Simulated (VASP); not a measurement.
# What LDA and HSE06 cost for Si23

The system is a supercell of composition Si23. A run at the HSE06 level (23 atoms, 2×2×2 k mesh) finished in 9.0 min in VASP, with 4 MPI ranks on an Intel Xeon Platinum 8375C (Ice Lake). Every run below took under ten minutes.

Cell: 23 atoms, edges of 11.534, 7.689 and 7.689 Å, angles of 60°, 20.96 Å³ per atom. Single points with forces, stress and populations, computed with VASP 6.6.1. Settings: plane waves to 350 eV with PAW (Si); spin-polarised; symmetry off; total moment held. Each one ran with 4 MPI ranks on an Intel Xeon Platinum 8375C (Ice Lake).

| Method | k mesh | Pressure (GPa) | Largest force (eV/Å) | Net moment (μB) | Wall time | Notes |
| --- | --- | --- | --- | --- | --- | --- |
| LDA | 2×3×3 | −3.4 | 0.110 | 2.00 | 2.0 min |  |
| PBEsol | 2×3×3 | −1.9 | 0.020 | 2.00 | 2.4 min |  |
| HSE06 | 2×2×2 | −2.4 | 0.199 | 2.00 | 9.0 min | PRECFOCK = Fast; NKRED = 2 |

No ratio to LDA is drawn for HSE06, since the runs differ in settings. The time of HSE06 includes a first step with PBE, which took 1.9 min.

Each step of the HSE06 run was launched with `mpirun -np 4 vasp_std > vasp.out`.

Each time is the wall time of a single run on a host shared with other jobs, which makes it rough. The results hold for the settings shown, and need not be converged.
